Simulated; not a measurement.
# How long does PBE0 take for CdSi2NH6F?

CdSi2NH6F has 11 atoms, and is taken here with a charge of +1 and with spin multiplicity 2. A run at the PBE0/def2-TZVPD level (257 basis functions) finished in 20 s, on 2 threads of an Arm Neoverse V1. Every run below took under a minute.

Neighbour distances: Cd–F 1.92 Å, Cd–N 2.01 Å, Si–N 1.74 Å, Si–H 1.50 Å. Single point, run with an electronic-structure code. Settings: def2-TZVPD (257 functions); unrestricted; core potential. PBE0 took 20 s on 2 threads of an Arm Neoverse V1. Result: energy −904.33480 hartree.

Another geometry was used too. Neighbour distances: Cd–F 1.93 Å, Cd–N 2.00 Å, Si–N 1.72 Å, Si–H 1.49 Å. Single point with forces, run with an electronic-structure code. Settings: def2-mTZVPP (165 functions); unrestricted; no search from other starts; core potential. r²SCAN took 1.5 s on 4 threads of an AMD EPYC 9R45 (Zen 5). Result: energy −904.67531 hartree.

The PBE0/def2-TZVPD run was launched with `dft run input.yaml --threads 2 --pin off --max-ram 5220MiB --events-out events.jsonl --progress --plain --runs-dir runs`.

Each time is the wall time of a single run on a host shared with other jobs, which makes it rough. The times of the program are those of a development build of December 2026. Unless noted, its times include a search for a lower state from other starts. The results hold for the settings shown, and need not be converged.
